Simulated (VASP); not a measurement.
# Timings for Hf3As4S2: RPBE and r²SCAN

The system is a crystal of composition Hf3As4S2. A run at the r²SCAN level (9 atoms, 8×8×8 k mesh) needed 15 min in VASP, with 1 MPI rank on an Intel Xeon.

Cell: 9 atoms, space group I4/mmm, edges of 4.084, 4.084 and 10.413 Å, angles of 78.7°, 78.7° and 90°, 18.54 Å³ per atom. Single points with forces and stress, run with VASP 6.6.1. Settings: no spin polarisation. Each run used 1 MPI rank on an Intel Xeon.

| Method | Basis | k mesh | Gap (eV) | Pressure (GPa) | Largest force (eV/Å) | Wall time |
| --- | --- | --- | --- | --- | --- | --- |
| RPBE | PAW (As, Hf_pv, S), 500 eV | 5×5×5 | none | 19.9 | 4.777 | 1.8 min |
| r²SCAN | PAW (As, Hf_pv, S), 550 eV | 8×8×8 | none | 16.1 | 4.443 | 15 min |

No cost ratio is given, since the runs differ in settings. The forces show that the atoms are well away from equilibrium. The time of r²SCAN includes a first step with PBE, which took 4.2 min.

Each step of the r²SCAN run was launched with `mpirun -np 1 vasp_std > vasp.out`.

Times are wall-clock times, each measured once on a shared host, where other jobs can slow it. Results belong to these settings; their convergence is not shown here.
